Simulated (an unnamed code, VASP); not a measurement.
InAlSb2 at 4 levels of theory: results, times and hardware

The system is a crystal of composition InAlSb2. A run at the HSE06 level (8 atoms, 4×2×2 k mesh) needed 2.3 min in the unnamed code, on 4 threads of an Intel Xeon Platinum 8488C (Sapphire Rapids).

Cell: 8 atoms, space group Pmn2_1, edges of 4.497, 8.998 and 6.356 Å, angles of 90°, 32.15 Å³ per atom. Single points with forces, stress and bands on a path, computed with the unnamed code. Settings: no spin polarisation. Each run used 4 threads of an Intel Xeon Platinum 8488C (Sapphire Rapids).

Method  Basis        k mesh  Gap (eV)  Pressure (GPa)  Largest force (eV/Å)  Wall time  Notes
PBE     PAW, 420 eV  6×4×4   0.44      1.3             0.047                 25 s
r²SCAN  PAW, 500 eV  6×4×4   0.92      0.0             0.006                 24 s       also fields on a grid
HSE06   PAW, 420 eV  4×2×2   1.16      −0.2            0.021                 2.3 min
PBE0    PAW, 420 eV  4×2×2   1.78      −0.3            0.030                 2.8 min

No ratio to PBE is drawn for r²SCAN, HSE06 or PBE0, since the runs differ in settings.

The cell is the same as above. Single points with forces, stress and fields on a grid, run with VASP 6.6.1. Settings: no spin polarisation. Each run used 1 MPI rank on an AMD EPYC (Zen 5).

Method  Basis                       k mesh  Gap (eV)  Pressure (GPa)  Largest force (eV/Å)
PBE     PAW (Al, In_d, Sb), 500 eV  6×4×4   0.44      1.4             0.033
r²SCAN  PAW (Al, In_d, Sb), 550 eV  6×2×4   0.92      0.1             0.022
HSE06   PAW (Al, In_d, Sb), 400 eV  4×2×2   1.18      −0.6            0.026

Starting cell: 8 atoms, space group Pmn2_1, edges of 4.542, 9.084 and 6.416 Å, angles of 90°, 33.09 Å³ per atom. Relaxation of cell and atoms, computed with the unnamed code. Settings: plane waves to 500 eV with PAW; a 6×4×4 k mesh; no spin polarisation. r²SCAN took 86 s on 4 threads of an Intel Xeon Platinum 8488C (Sapphire Rapids). Result: relaxed volume 32.15 Å³/atom, gap 0.92 eV.

The HSE06 (unnamed code) run was launched with:
    dft run input.yaml --threads 4 --pin off --max-ram 6451MiB --backend cpu --events-out ev --progress --plain --runs-dir out

Each time is the wall time of a single run on a host shared with other jobs, which makes it rough. The times of the unnamed code are those of a development build of December 2026. Gaps are read on the k mesh, which can miss the band edges. Results belong to these settings; their convergence is not shown here.
